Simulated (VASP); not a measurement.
# How long does r²SCAN take for FeCo?

The system is a crystal of composition FeCo. A relaxation of cell and atoms at the r²SCAN level (2 atoms, 14×14×14 k mesh) took 17 min in VASP, with 1 MPI rank on an AMD EPYC 7R13 (Zen 3).

Starting cell: 2 atoms, space group Pm-3m, edges of 2.857 Å, angles of 90°, 11.66 Å³ per atom. Relaxations of cell and atoms, run with VASP 6.6.1. Further output: populations. Settings: a 14×14×14 k mesh; spin-polarised.

| Method | Basis | Relaxed volume (Å³/atom) | Gap (eV) | Net moment (μB) | Wall time | Hardware |
| --- | --- | --- | --- | --- | --- | --- |
| PBE | PAW (Co, Fe), 600 eV | 11.48 | none | 4.53 | 1.8 min | 1 MPI rank, Intel Xeon Platinum 8375C (Ice Lake) |
| r²SCAN | PAW (Co, Fe), 660 eV | 11.41 | none | 4.80 | 17 min | 1 MPI rank, AMD EPYC 7R13 (Zen 3) |

No ratio is drawn from the two times, since the runs differ in hardware and settings. The time of r²SCAN includes a first relaxation with PBE, which took 3.8 min.

Each step of the r²SCAN run was launched with `mpirun -np 1 vasp_std > vasp.out`.

Times are wall-clock times, each measured once on a host shared with other jobs, which makes it rough. The results hold for the settings shown, and need not be converged.
